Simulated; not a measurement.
# BNH3Cl2 at 2 levels of theory: results, times and hardware

BNH3Cl2 has 7 atoms, and is taken here as neutral and with spin multiplicity 2. A geometry optimisation at the B3LYP/def2-SVP level (79 basis functions) finished in 37 s, on 2 threads of an Arm Neoverse V1.

Neighbour distances at the start: B–Cl 1.75 Å, N–H 1.02 to 1.04 Å. No bond of normal length joins BCl2 and NH3, which come within 2.39 Å. Geometry optimisation, run with an electronic-structure code. Settings: def2-SVP (79 functions); unrestricted. B3LYP took 37 s on 2 threads of an Arm Neoverse V1. Result: energy −1001.48863 hartree, dipole 1.00 D.

Neighbour distances at the start: B–Cl 1.73 Å, N–H 0.99 to 1.02 Å. No bond of normal length joins BCl2 and NH3, which come within 2.40 Å. Geometry optimisation, run with an electronic-structure code. Settings: 6-31G* (74 functions); unrestricted. HF took 37 s on 1 thread of an Intel Xeon 6975P-C (Granite Rapids). Result: energy −999.89187 hartree, dipole 7.08 D.

The B3LYP/def2-SVP run was launched with `dft run input.yaml --threads 2 --pin off --max-ram 3072MiB --backend cpu --events-out ev --progress --plain --runs-dir out`.

Each time is the wall time of a single run on a shared host, where other jobs can slow it. The times of the program are those of a development build of December 2026. Unless noted, its times include a search for a lower state from other starts. The results hold for the settings shown, and need not be converged.
